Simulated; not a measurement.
# How long does CCSD(T) take for C3H8F2OSi?

C3H8F2OSi (SMILES FC(F)CCO[SiH3]) has 15 atoms, and is taken here as neutral and with spin multiplicity 1. A run at the CCSD(T)/def2-SVP level (142 basis functions) needed 39 s, on 4 threads of an Arm Neoverse V1. Every run below took under a minute.

Neighbour distances include: Si–O 1.67 Å, C–F 1.36 to 1.37 Å, C–O 1.42 Å, C–C 1.51 to 1.52 Å. Single points, computed with an electronic-structure code. Hardware for each run: 4 threads of an Arm Neoverse V1.

| Method | Basis | Energy (hartree) | Correlation energy (hartree) | Wall time | Notes |
| --- | --- | --- | --- | --- | --- |
| MP2 | def2-TZVPP (340 functions) | −682.51490 | −1.36504 | 11 s | 11 frozen orbitals |
| CCSD(T) | def2-SVP (142 functions) | −681.72555 | −1.15506 | 39 s | 11 frozen orbitals |

No ratio is drawn from the two times, since the runs differ in settings.

Another geometry was used too. Neighbour distances include: Si–O 1.62 Å, C–F 1.36 Å, C–O 1.39 Å, C–C 1.52 to 1.53 Å. Single point, computed with an electronic-structure code. Settings: def2-SVP (142 functions); no search from other starts. r²SCAN-D4 took 2.4 s on 4 threads of an Arm Neoverse V1. Result: energy −682.94016 hartree.

The CCSD(T)/def2-SVP run was launched with `dft run input.yaml --threads 4 --pin off --max-ram 7830MiB --events-out events.jsonl --progress --plain --runs-dir runs`.

Times are wall-clock times, each measured once on a host shared with other jobs, which makes it rough. The program was a development build of December 2026, and later builds may differ in speed. Unless noted, its times include a search for a lower state from other starts. The results hold for the settings shown, and need not be converged.
